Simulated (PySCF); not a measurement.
# How long does B3LYP take for DyH8O4?

DyH8O4 has 13 atoms, and is taken here with a charge of +3 and with spin multiplicity 1. A run at the B3LYP level (129 basis functions) took 28 s in PySCF, on 2 threads of an Intel Xeon Platinum 8259CL (Cascade Lake), building on an earlier run.

Neighbour distances: Dy–O 2.29 Å, O–H 0.99 Å. Single points with forces, run with PySCF 2.14.0. Settings: Dy lcecp-1-SVP with ECP55, O def2-SVP, H def2-SVP (129 functions); density fitting; 9 f electrons in the core, outside the multiplicity; started from an earlier run. Each run used 2 threads of an Intel Xeon Platinum 8259CL (Cascade Lake).

| Method | Energy (hartree) | HOMO–LUMO gap (eV) | Wall time |
| --- | --- | --- | --- |
| revPBE | −341.52528 | 5.97 | 37 s |
| M06-L | −341.56457 | 6.85 | 52 s |
| HF | −339.64837 | 17.70 | 15 s |
| B3LYP | −341.60966 | 8.17 | 28 s |

No ratio to revPBE is drawn for M06-L or B3LYP, because of a start from an earlier run.

The B3LYP run was launched with `OMP_NUM_THREADS=2 python run.py`.

Times are wall-clock times, each measured once on a host shared with other jobs, which makes it rough. Results belong to these settings; their convergence is not shown here.
